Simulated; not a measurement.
# How long does CCSD(T) take for SnSiH4OClF?

SnSiH4OClF (SMILES [OH][SnH]([Cl])[SiH2]F) has 9 atoms, and is taken here as neutral and with spin multiplicity 1. A run at the CCSD(T)/def2-TZVPP level (252 basis functions) needed 4.5 min, on 4 threads of an Arm Neoverse V2. Every run below took under five minutes.

Neighbour distances include: Sn–Cl 2.35 Å, Sn–Si 2.58 Å, Sn–O 1.96 Å, Si–F 1.60 Å. Single points, computed with an electronic-structure code. Settings: core potential. Each run used 4 threads of an Arm Neoverse V2.

| Method | Basis | Energy (hartree) | Correlation energy (hartree) | HOMO–LUMO gap (eV) | Dipole (D) | Wall time | Notes |
| --- | --- | --- | --- | --- | --- | --- | --- |
| PBE-D4 | def2-TZVPP (252 functions) | −1141.18138 | – | 4.64 | 1.72 | 2.7 s | also forces |
| r²SCAN-D4 | def2-TZVPP (252 functions) | −1141.64360 | – | 5.21 | 1.82 | 4.9 s | also forces |
| PBE0-D4 | def2-TZVPP (252 functions) | −1141.25516 | – | 6.71 | – | 3.3 s |  |
| ωB97M-V | def2-TZVPP (252 functions) | −1141.55042 | – | 10.47 | 1.88 | 13 s | also forces |
| ωB97X-V | def2-TZVPP (252 functions) | −1141.50271 | – | 10.92 | – | 9.0 s |  |
| B2PLYP | def2-TZVPP (252 functions) | −1141.13380 | – | – | – | 6.0 s | 16 frozen orbitals |
| MP2 | def2-QZVPP (456 functions) | −1140.09305 | −1.41192 | – | – | 17 s | 16 frozen orbitals |
| CCSD(T) | def2-TZVPP (252 functions) | −1139.84067 | −1.19286 | – | – | 4.5 min | 16 frozen orbitals |

At the same numerical settings on the same kind of machine, r²SCAN-D4/def2-TZVPP took about 1.8 times as long as PBE-D4/def2-TZVPP, and ωB97M-V/def2-TZVPP about 4.6 times. No ratio to PBE-D4/def2-TZVPP is drawn for the other higher levels, since the runs differ in settings.

The CCSD(T)/def2-TZVPP run was launched with `dft run in.yaml --threads 4 --pin off --events-out ev --progress --plain --max-ram 10444MiB`.

Times are wall-clock times, each measured once on a shared host, where other jobs can slow it. The times of the program are those of a development build of December 2026. Unless noted, its times include a search for a lower state from other starts. Results belong to these settings; their convergence is not shown here.
